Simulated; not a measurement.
# How long does CCSD(T) take for AlSiNH6F2?

AlSiNH6F2 has 11 atoms, and is taken here as neutral and with spin multiplicity 1. A run at the CCSD(T)/def2-TZVPP level (261 basis functions) took 2.0 min, on 8 threads of an Arm Neoverse V1. Every run below took under five minutes.

Neighbour distances: Al–F 1.65 Å, Al–N 1.75 Å, Si–H 1.48 to 1.51 Å, N–H 1.01 Å. No bond of normal length joins AlNH2F2 and SiH4, which come within 2.01 Å. The geometry need not be a minimum. Single points, run with an electronic-structure code. Each run used 8 threads of an Arm Neoverse V1.

| Method | Basis | Energy (hartree) | Correlation energy (hartree) | HOMO–LUMO gap (eV) | Wall time | Notes |
| --- | --- | --- | --- | --- | --- | --- |
| LDA | def2-TZVPP (261 functions) | −786.30484 | – | – | 1.8 s |  |
| PBE-D4 | def2-TZVPP (261 functions) | −789.73570 | – | – | 2.3 s |  |
| B97M-V | def2-TZVPP (261 functions) | −790.07425 | – | – | 6.0 s |  |
| r²SCAN-D4 | def2-TZVPP (261 functions) | −790.12495 | – | – | 3.8 s |  |
| HF | STO-3G (39 functions) | −778.01210 | – | – | 0.20 s |  |
| B3LYP-D4 | def2-TZVPP (261 functions) | −790.35524 | – | – | 2.2 s |  |
| PBE0-D4 | def2-TZVPP (261 functions) | −789.79446 | – | 7.17 | 2.3 s |  |
| ωB97M-V | def2-TZVPP (261 functions) | −790.17074 | – | – | 7.0 s |  |
| PBE-QIDH | def2-TZVPP (261 functions) | −789.59353 | – | – | 6.5 s | 13 frozen orbitals |
| MP2 | def2-QZVPP (491 functions) | −789.05199 | −1.02202 | – | 18 s | 13 frozen orbitals |
| RPA@PBE | def2-TZVPP (261 functions) | −789.45170 | −1.52018 | – | 6.5 s | 13 frozen orbitals |
| CCSD(T) | def2-TZVPP (261 functions) | −789.00653 | −1.00657 | – | 2.0 min | 13 frozen orbitals |

No ratio to PBE-D4/def2-TZVPP is drawn for the higher levels, because of different settings or possibly different loads on the hosts.

The CCSD(T)/def2-TZVPP run was launched with `dft run in.yaml --threads 8 --pin off --events-out ev --progress --plain --max-ram 19148MiB`.

Each time is the wall time of a single run on a shared host, where other jobs can slow it. The program was a development build of December 2026, and later builds may differ in speed. Unless noted, its times include a search for a lower state from other starts. Results belong to these settings; their convergence is not shown here.
